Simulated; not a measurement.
# How long does r²SCAN take for La2CdTl?

The system is a crystal of composition La2CdTl. A relaxation of cell and atoms at the r²SCAN level (4 atoms, 10×10×10 k mesh) took 67 s, on 1 thread of an Arm Neoverse V2. Every run below took under five minutes.

Starting cell: 4 atoms, space group Fm-3m, edges of 5.593 Å, angles of 60°, 30.92 Å³ per atom. Relaxations of cell and atoms, run with an electronic-structure code. Settings: a 10×10×10 k mesh; no spin polarisation.

| Method | Basis | Relaxed volume (Å³/atom) | Gap (eV) | Wall time | Hardware |
| --- | --- | --- | --- | --- | --- |
| PBE | PAW, 420 eV | 31.28 | none | 58 s | 1 thread, Arm Neoverse V1 |
| r²SCAN | PAW, 500 eV | 31.01 | none | 67 s | 1 thread, Arm Neoverse V2 |

No ratio is drawn from the two times, since the runs differ in hardware and settings.

The r²SCAN run was launched with `dft run input.yaml --threads 1 --pin off --max-ram 2560MiB --backend cpu --events-out ev --progress --plain --runs-dir out`.

Times are wall-clock times, each measured once on a host shared with other jobs, which makes it rough. The program was a development build of December 2026, and later builds may differ in speed. The results hold for the settings shown, and need not be converged.
